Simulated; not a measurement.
# What HF and r²SCAN cost for C4H2

C4H2 (SMILES [C]#CC=[CH-]) has 6 atoms, and is taken here with a charge of −1 and with spin multiplicity 2. A run at the r²SCAN-D4/def2-SVPD level (96 basis functions) needed 2.4 s, on 2 threads of an Arm Neoverse V2. Every run below took under ten seconds.

Neighbour distances: C–C 1.22 to 1.45 Å, C–H 1.09 to 1.10 Å. Single points, run with an electronic-structure code. Settings: unrestricted. Each one ran with 2 threads of an Arm Neoverse V2.
- r²SCAN-D4 (def2-SVPD, 96 functions; no search from other starts): 2.4 s; energy −153.23548 hartree
- HF (STO-3G, 22 functions): 0.18 s; energy −150.38989 hartree

No ratio is drawn from the two times, since the runs differ in settings. ⟨S²⟩ of the unrestricted determinant reaches 1.29, against 0.75 for a pure spin state.

The r²SCAN-D4/def2-SVPD run was launched with `dft run input.yaml --threads 2 --pin off --max-ram 4350MiB --events-out events.jsonl --progress --plain --runs-dir runs`.

Each time is the wall time of a single run on a host shared with other jobs, which makes it rough. The program was a development build of December 2026, and later builds may differ in speed. Unless noted, its times include a search for a lower state from other starts. The results hold for the settings shown, and need not be converged.
